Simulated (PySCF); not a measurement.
# What CAM-B3LYP and PBE0 cost for C6H6ClS

C6H6ClS (SMILES Cc1cc[s+]c(Cl)c1) has 14 atoms, and is taken here with a charge of +1 and with spin multiplicity 1. An NMR calculation at the PBE0/pcSseg-1 level (180 basis functions) needed 24 s in PySCF, on 1 thread of an Arm Neoverse V1.

Neighbour distances: C–Cl 1.70 Å, C–S 1.70 to 1.72 Å, C–C 1.36 to 1.48 Å, C–H 1.08 to 1.09 Å. NMR calculations, run with PySCF 2.14.0 (with in-house routines). Settings: pcSseg-1 (180 functions); density fitting. Hardware for each run: 1 thread of an Arm Neoverse V1.

| Method | Mean C shielding (ppm) | Mean H shielding (ppm) | HOMO–LUMO gap (eV) | Wall time | Notes |
| --- | --- | --- | --- | --- | --- |
| CAM-B3LYP | 38.3 | 25.66 | 7.30 | 30 s |  |
| PBE0 | 44.7 | 25.56 | 5.10 | 24 s | also field gradients |

No ratio is drawn from the two times, since the runs differ in settings.

Times are wall-clock times, each measured once on a shared host, where other jobs can slow it. The results hold for the settings shown, and need not be converged.
